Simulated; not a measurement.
# How long does CCSD(T) take for C2H5K?

C2H5K (SMILES C[CH2][K]) has 8 atoms, and is taken here as neutral and with spin multiplicity 1. A run at the CCSD(T)/def2-TZVPP level (165 basis functions) took 44 s, on 2 threads of an Intel Xeon at 2.5 GHz (Skylake/Cascade Lake). Every run below took under a minute.

Neighbour distances: K–C 2.71 Å, C–C 1.52 Å, C–H 1.11 Å. Single points, computed with an electronic-structure code. Each run used 2 threads of an Intel Xeon at 2.5 GHz (Skylake/Cascade Lake).
- PBE0 (def2-TZVPD, 155 functions; also forces): 6.0 s; energy −678.84999 hartree, HOMO–LUMO gap 2.34 eV, dipole 7.33 D
- CCSD(T) (def2-TZVPP, 165 functions; 7 frozen orbitals): 44 s; energy −678.36051 hartree, correlation energy −0.59579 hartree

No cost ratio is given, since the runs differ in settings.

Another geometry was used too. Neighbour distances: K–C 2.76 Å, C–C 1.52 Å, C–H 1.09 to 1.10 Å. Single point, computed with an electronic-structure code. Settings: def2-SVP (77 functions); no search from other starts. r²SCAN-D4 took 2.9 s on 2 threads of an Intel Xeon at 2.5 GHz (Skylake/Cascade Lake). Result: energy −678.86553 hartree.

The CCSD(T)/def2-TZVPP run was launched with `dft run input.yaml --threads 2 --pin off --max-ram 4350MiB --events-out events.jsonl --progress --plain --runs-dir runs`.

Each time is the wall time of a single run on a shared host, where other jobs can slow it. The program was a development build of December 2026, and later builds may differ in speed. Unless noted, its times include a search for a lower state from other starts. Results belong to these settings; their convergence is not shown here.
